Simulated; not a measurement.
# How long does r²SCAN take for C4H11In?

C4H11In (SMILES CC[CH](C)[InH2]) has 16 atoms, and is taken here as neutral and with spin multiplicity 1. A run at the r²SCAN-D4/def2-SVP level (137 basis functions) needed 3.9 s, on 2 threads of an Arm Neoverse V1.

Neighbour distances: In–C 2.27 Å, C–C 1.52 Å, In–H 1.76 Å, C–H 1.09 to 1.10 Å. Single points, run with an electronic-structure code. Each one ran with 2 threads of an Arm Neoverse V1.

| Method | Basis | Energy (hartree) | HOMO–LUMO gap (eV) | Wall time | Notes |
| --- | --- | --- | --- | --- | --- |
| r²SCAN-D4 | def2-SVP (137 functions) | −348.98204 | 3.89 | 3.9 s | no search from other starts; core potential |
| HF | STO-3G (58 functions) | −5838.88953 | – | 0.64 s |  |

No ratio is drawn from the two times, since the runs differ in settings.

The r²SCAN-D4/def2-SVP run was launched with `dft run input.yaml --threads 2 --pin off --max-ram 6090MiB --events-out events.jsonl --progress --plain --runs-dir runs`.

Each time is the wall time of a single run on a host shared with other jobs, which makes it rough. The times of the program are those of a development build of December 2026. Unless noted, its times include a search for a lower state from other starts. The results hold for the settings shown, and need not be converged.
